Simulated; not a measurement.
# The cost of calculations on BGeSiH

BGeSiH has 4 atoms, and is taken here as neutral and with spin multiplicity 5, which need not be its ground state. A run at the CCSDT(Q)/cc-pVDZ level (64 basis functions) took 1.7 min, on 1 thread of an Intel Xeon Platinum 8488C (Sapphire Rapids). Every run below took under five minutes.

Neighbour distances: Ge–Si 2.25 Å, B–Ge 2.04 Å, B–Si 1.95 Å, Si–H 1.49 Å. Single points, run with an electronic-structure code. Settings: unrestricted.

| Method | Basis | Energy (hartree) | Correlation energy (hartree) | Wall time | Hardware | Notes |
| --- | --- | --- | --- | --- | --- | --- |
| PBE | cc-pVDZ (64 functions) | −2391.17108 | – | 13 s | 1 thread, Intel Xeon Platinum 8488C (Sapphire Rapids) |  |
| B97M-V | cc-pVDZ (64 functions) | −2391.21785 | – | 37 s | 1 thread, Intel Xeon Platinum 8488C (Sapphire Rapids) |  |
| r²SCAN | cc-pVDZ (64 functions) | −2391.62246 | – | 18 s | 1 thread, Intel Xeon Platinum 8488C (Sapphire Rapids) |  |
| HF | cc-pVDZ (64 functions) | −2389.31514 | – | 4.3 s | 1 thread, Intel Xeon Platinum 8488C (Sapphire Rapids) |  |
| B3LYP | cc-pVDZ (64 functions) | −2391.72839 | – | 5.5 s | 1 thread, Intel Xeon Platinum 8488C (Sapphire Rapids) |  |
| PBE0 | cc-pVDZ (64 functions) | −2391.25397 | – | 6.0 s | 1 thread, Intel Xeon Platinum 8488C (Sapphire Rapids) |  |
| ωB97M-V | cc-pVDZ (64 functions) | −2391.51249 | – | 17 s | 1 thread, Intel Xeon Platinum 8488C (Sapphire Rapids) |  |
| B2PLYP | cc-pVDZ (64 functions) | −2391.08561 | – | 6.5 s | 1 thread, Intel Xeon Platinum 8488C (Sapphire Rapids) | 20 frozen orbitals |
| MP2 | cc-pVDZ (64 functions) | −2389.50753 | −0.19239 | 5.5 s | 1 thread, Intel Xeon Platinum 8488C (Sapphire Rapids) | 20 frozen orbitals |
| RPA@PBE | cc-pVDZ (64 functions) | −2389.67375 | −0.39469 | 18 s | 1 thread, Intel Xeon Platinum 8488C (Sapphire Rapids) | 20 frozen orbitals |
| CCSD(T) | cc-pVDZ (64 functions) | −2389.56089 | −0.24575 | 25 s | 1 thread, Intel Xeon Platinum 8488C (Sapphire Rapids) | 20 frozen orbitals |
| CCSD(T) | cc-pVTZ (121 functions) | −2389.69623 | −0.29456 | 17 s | 1 × NVIDIA H100 + 2 threads, AMD EPYC 7R13 (Zen 3) | 20 frozen orbitals |
| CCSDT(Q) | cc-pVDZ (64 functions) | −2389.56441 | −0.24927 | 1.7 min | 1 thread, Intel Xeon Platinum 8488C (Sapphire Rapids) | 20 frozen orbitals |

No ratio to PBE/cc-pVDZ is drawn for the higher levels, because of different hardware or settings or searches for a lower state. CCSDT(Q)/cc-pVDZ lies 3.52 millihartree below CCSD(T)/cc-pVDZ. A busy host probably lengthened the run of CCSD(T)/cc-pVTZ.

The CCSDT(Q)/cc-pVDZ run was launched with `dft run in.yaml --threads 1 --pin off --events-out ev --progress --plain --max-ram 2393MiB`.

Times are wall-clock times, each measured once on a shared host, where other jobs can slow it. Other jobs may have used the GPU too. The times of the program are those of a development build of December 2026. Unless noted, its times include a search for a lower state from other starts. The results hold for the settings shown, and need not be converged.
